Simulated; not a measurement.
What PBE and RPA@PBE cost for C10H24GeO3

C10H24GeO3 has 38 atoms, and is taken here as neutral and with spin multiplicity 1. A run at the RPA@PBE/def2-TZVP level (595 basis functions) finished in 7.0 s, on one NVIDIA H100 GPU and 2 threads of an AMD EPYC 7R13 (Zen 3), building on an earlier run.

Neighbour distances include: Ge–O 1.77 to 1.79 Å, Ge–C 1.93 Å, C–O 1.43 Å, C–C 1.52 Å. Single points, computed with an electronic-structure code. Settings: no search from other starts. Each one ran with one NVIDIA H100 GPU and 2 threads of an AMD EPYC 7R13 (Zen 3).

Method     Basis                      Energy (hartree)  Correlation energy (hartree)  HOMO–LUMO gap (eV)  Dipole (D)  Wall time  Notes
PBE-D4     def2-TZVP (595 functions)  −2697.43725       –                             5.74                1.45        3.8 s      density fitting; started from an earlier run; also forces
r²SCAN-D4  def2-TZVP (595 functions)  −2698.17115       –                             6.58                –           3.7 s      density fitting; started from an earlier run
HF         6-31G (192 functions)      −2692.11621       –                             15.93               –           2.0 s
B3LYP-D4   6-31G (192 functions)      −2697.88653       –                             7.84                –           2.7 s
PBE0-D4    def2-TZVP (595 functions)  −2697.56110       –                             8.17                1.52        4.4 s      density fitting; started from an earlier run; also forces
ωB97M-V    def2-TZVP (595 functions)  −2698.11747       –                             –                   –           7.5 s      density fitting
B2PLYP     def2-TZVP (595 functions)  −2697.60924       –                             –                   –           4.1 s      22 frozen orbitals; density fitting; started from an earlier run
MP2        def2-TZVP (595 functions)  −2695.59912       −2.66043                      –                   –           4.0 s      22 frozen orbitals; started from an earlier run
RPA@PBE    def2-TZVP (595 functions)  −2697.06866       −4.29971                      –                   –           7.0 s      22 frozen orbitals; started from an earlier run

No ratio to PBE-D4/def2-TZVP is drawn for the higher levels, because of different settings or a start from an earlier run.

The RPA@PBE/def2-TZVP run was launched with:
    dft run in.yaml --threads 2 --pin off --events-out ev --progress --plain --max-ram 22528MiB --backend cuda --devices 0, --max-vram 18GiB

Each time is the wall time of a single run on a shared host, where other jobs can slow it. Other jobs may have used the GPU too. The times of the program are those of a development build of December 2026. Results belong to these settings; their convergence is not shown here.
